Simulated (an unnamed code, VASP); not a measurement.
# How long does r²SCAN take for Mo7Si14?

The system is a slab of composition Mo7Si14. A relaxation of the atoms at the r²SCAN+rVV10 level (21 atoms, 12×12×1 k mesh) needed 9.3 min in the unnamed code, on 4 threads of an Intel Xeon Platinum 8259CL (Cascade Lake).

Starting cell: 21 atoms, edges of 4.516, 4.516 and 27.553 Å, angles of 90°, 90° and 60°. Relaxation of the atoms, computed with the unnamed code. Further output: fields on a grid. Settings: plane waves to 500 eV with PAW (an earlier set); a 12×12×1 k mesh; no spin polarisation. r²SCAN+rVV10 took 9.3 min on 4 threads of an Intel Xeon Platinum 8259CL (Cascade Lake). Result: no gap.

Another structure of this composition, at the start: 21 atoms, edges of 4.496, 4.496 and 27.494 Å, angles of 90°, 90° and 60°. Relaxation of the atoms, run with VASP 6.6.1. Settings: plane waves to 450 eV with PAW (Mo_sv, Si); a 7×7×1 k mesh; no spin polarisation; PBE-D3(BJ). Result: no gap.

The r²SCAN+rVV10 run was launched with `dft run input.yaml --threads 4 --pin off --max-ram 11264MiB --backend cpu --events-out ev --progress --plain --runs-dir out`.

Each time is the wall time of a single run on a shared host, where other jobs can slow it. The times of the unnamed code are those of a development build of December 2026. Results belong to these settings; their convergence is not shown here.
